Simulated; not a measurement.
# Timings for CH6BFOSi: BLYP, CCSD(T) and more

CH6BFOSi (SMILES OB[SiH2]CF) has 11 atoms, and is taken here as neutral and with spin multiplicity 1. A run at the CCSD(T)/def2-TZVPP level (250 basis functions) needed 2.4 min, on 4 threads of an Arm Neoverse V1. Every run below took under five minutes.

Neighbour distances include: Si–C 1.90 Å, B–Si 2.03 Å, C–F 1.39 Å, B–O 1.35 Å. Single points, computed with an electronic-structure code. Each one ran with 4 threads of an Arm Neoverse V1.

| Method | Basis | Energy (hartree) | Correlation energy (hartree) | HOMO–LUMO gap (eV) | Dipole (D) | Wall time | Notes |
| --- | --- | --- | --- | --- | --- | --- | --- |
| BLYP-D4 | def2-TZVPP (250 functions) | −531.21004 | – | 4.46 | – | 2.0 s |  |
| revPBE-D4 | def2-TZVPP (250 functions) | −531.13561 | – | 4.44 | – | 1.8 s |  |
| B97M-V | def2-TZVPP (250 functions) | −531.13047 | – | 4.92 | – | 9.5 s |  |
| r²SCAN-D4 | def2-TZVPP (250 functions) | −531.10633 | – | 4.93 | 2.15 | 4.4 s | also forces |
| HSE06-D4 | def2-TZVPP (250 functions) | −530.85638 | – | 5.87 | – | 3.0 s |  |
| LC-ωPBE | def2-TZVPP (250 functions) | −531.02119 | – | 11.68 | – | 2.5 s |  |
| PBE0-D4 | def2-TZVPP (250 functions) | −530.87526 | – | 6.66 | – | 2.8 s |  |
| B2PLYP | def2-TZVPP (250 functions) | −530.96707 | – | – | – | 5.0 s | 9 frozen orbitals |
| MP2 | def2-QZVPP (478 functions) | −530.38712 | −0.95237 | – | – | 20 s | 9 frozen orbitals |
| RPA@PBE | def2-TZVPP (250 functions) | −530.80727 | −1.45475 | – | – | 4.6 s | 9 frozen orbitals |
| CCSD(T) | def2-TZVPP (250 functions) | −530.37250 | −0.95773 | – | – | 2.4 min | 9 frozen orbitals |

With matching settings and hardware, B2PLYP/def2-TZVPP took about 2.5 times as long as BLYP-D4/def2-TZVPP, RPA@PBE/def2-TZVPP about 2.3 times and CCSD(T)/def2-TZVPP about 73 times. No ratio to BLYP-D4/def2-TZVPP is drawn for r²SCAN-D4/def2-TZVPP or MP2/def2-QZVPP, since the runs differ in settings.

The CCSD(T)/def2-TZVPP run was launched with `dft run in.yaml --threads 4 --pin off --events-out ev --progress --plain --max-ram 10444MiB`.

Times are wall-clock times, each measured once on a shared host, where other jobs can slow it. The program was a development build of December 2026, and later builds may differ in speed. Unless noted, its times include a search for a lower state from other starts. The results hold for the settings shown, and need not be converged.
